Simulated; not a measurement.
# CH9AlSi2 at 11 levels of theory: results, times and hardware

CH9AlSi2 (SMILES C[SiH]([AlH2])[SiH3]) has 13 atoms, and is taken here as neutral and with spin multiplicity 1. A run at the CCSD(T)/def2-TZVPP level (283 basis functions) finished in 2.0 min, on 4 threads of an Arm Neoverse V1.

Neighbour distances include: Si–Si 2.34 Å, Al–Si 2.45 Å, Si–C 1.89 Å, Si–H 1.49 to 1.50 Å. Single points, computed with an electronic-structure code. Each run used 4 threads of an Arm Neoverse V1.

| Method | Basis | Energy (hartree) | Correlation energy (hartree) | HOMO–LUMO gap (eV) | Dipole (D) | Wall time | Notes |
| --- | --- | --- | --- | --- | --- | --- | --- |
| LDA | def2-TZVPP (283 functions) | −861.13191 | – | 3.17 | – | 1.5 s |  |
| revPBE-D4 | def2-TZVPP (283 functions) | −864.79799 | – | 3.39 | – | 2.4 s |  |
| B97M-V | def2-TZVPP (283 functions) | −864.75990 | – | 3.65 | – | 11 s |  |
| r²SCAN-D4 | def2-TZVPP (283 functions) | −864.84761 | – | 3.77 | 1.13 | 5.5 s | also forces |
| HSE06-D4 | def2-TZVPP (283 functions) | −864.52717 | – | 4.32 | – | 4.0 s |  |
| PBE0-D4 | def2-TZVPP (283 functions) | −864.55059 | – | 5.07 | – | 3.7 s |  |
| r²SCAN0-D4 | def2-TZVPP (283 functions) | −864.83483 | – | 5.33 | – | 6.0 s |  |
| PBE-QIDH | def2-TZVPP (283 functions) | −864.27545 | – | – | – | 6.5 s | 16 frozen orbitals |
| MP2 | def2-QZVPP (537 functions) | −863.49671 | −0.55123 | – | – | 26 s | 16 frozen orbitals |
| RPA@PBE | def2-TZVPP (283 functions) | −863.86739 | −1.00661 | – | – | 5.5 s | 16 frozen orbitals |
| CCSD(T) | def2-TZVPP (283 functions) | −863.52836 | −0.60961 | – | – | 2.0 min | 16 frozen orbitals |

With matching settings and hardware, PBE-QIDH/def2-TZVPP took about 4.3 times as long as LDA/def2-TZVPP, RPA@PBE/def2-TZVPP about 3.7 times and CCSD(T)/def2-TZVPP about 80 times. No ratio to LDA/def2-TZVPP is drawn for r²SCAN-D4/def2-TZVPP or MP2/def2-QZVPP, since the runs differ in settings.

The CCSD(T)/def2-TZVPP run was launched with `dft run in.yaml --threads 4 --pin off --events-out ev --progress --plain --max-ram 10444MiB`.

Times are wall-clock times, each measured once on a shared host, where other jobs can slow it. The program was a development build of December 2026, and later builds may differ in speed. Unless noted, its times include a search for a lower state from other starts. Results belong to these settings; their convergence is not shown here.
